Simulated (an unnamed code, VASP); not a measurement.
# Ga12Si4P12: results and run times by method

The system is an interface cell of composition Ga12Si4P12. A run at the HSE06 level (28 atoms, 4×3×1 k mesh) took 7.1 min in the unnamed code, on 7 threads of an Arm Neoverse V2.

Cell: 28 atoms, edges of 3.842, 5.433 and 26.926 Å, angles of 90°. Single point with forces, populations and analysis of states, computed with the unnamed code. Settings: plane waves to 420 eV with PAW; a 4×3×1 k mesh; no spin polarisation. HSE06 took 7.1 min on 7 threads of an Arm Neoverse V2. Result: gap 1.81 eV, largest force 0.118 eV/Å.

The cell is the same as above. Single point with forces, stress and fields on a grid, computed with VASP 6.6.1. Settings: plane waves to 400 eV with PAW (Ga_d, P, Si); a 6×4×1 k mesh; no spin polarisation; PBEsol. Result: gap 1.05 eV, largest force 0.011 eV/Å.

The HSE06 run was launched with `dft run in.yaml --threads 7 --pin off --max-ram 26600MiB --runs-dir r --events-out ev --progress --plain`.

Each time is the wall time of a single run on a host shared with other jobs, which makes it rough. The unnamed code was a development build of December 2026, and later builds may differ in speed. Gaps lie between the cell's highest filled and lowest empty level on the k mesh. The results hold for the settings shown, and need not be converged.
